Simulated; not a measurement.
# What HF and r²SCAN cost for ZnBNHSe

ZnBNHSe has 5 atoms, and is taken here with a charge of +1 and with spin multiplicity 1. A run at the r²SCAN-D4/def2-SVP level (96 basis functions) needed 1.5 s, on 2 threads of an Intel Xeon at 2.7 GHz. Every run below took under ten seconds.

Neighbour distances: N–Se 1.76 Å, Zn–B 1.96 Å, B–N 1.26 Å, Se–H 1.46 Å. Single points, run with an electronic-structure code. Each one ran with 2 threads of an Intel Xeon at 2.7 GHz.

| Method | Basis | Energy (hartree) | Wall time | Notes |
| --- | --- | --- | --- | --- |
| r²SCAN-D4 | def2-SVP (96 functions) | −4260.14348 | 1.5 s | no search from other starts |
| HF | STO-3G (47 functions) | −4209.35191 | 2.4 s |  |

No ratio is drawn from the two times, since the runs differ in settings.

The r²SCAN-D4/def2-SVP run was launched with `dft run input.yaml --threads 2 --pin off --max-ram 4350MiB --events-out events.jsonl --progress --plain --runs-dir runs`.

Each time is the wall time of a single run on a host shared with other jobs, which makes it rough. The program was a development build of December 2026, and later builds may differ in speed. Unless noted, its times include a search for a lower state from other starts. Results belong to these settings; their convergence is not shown here.
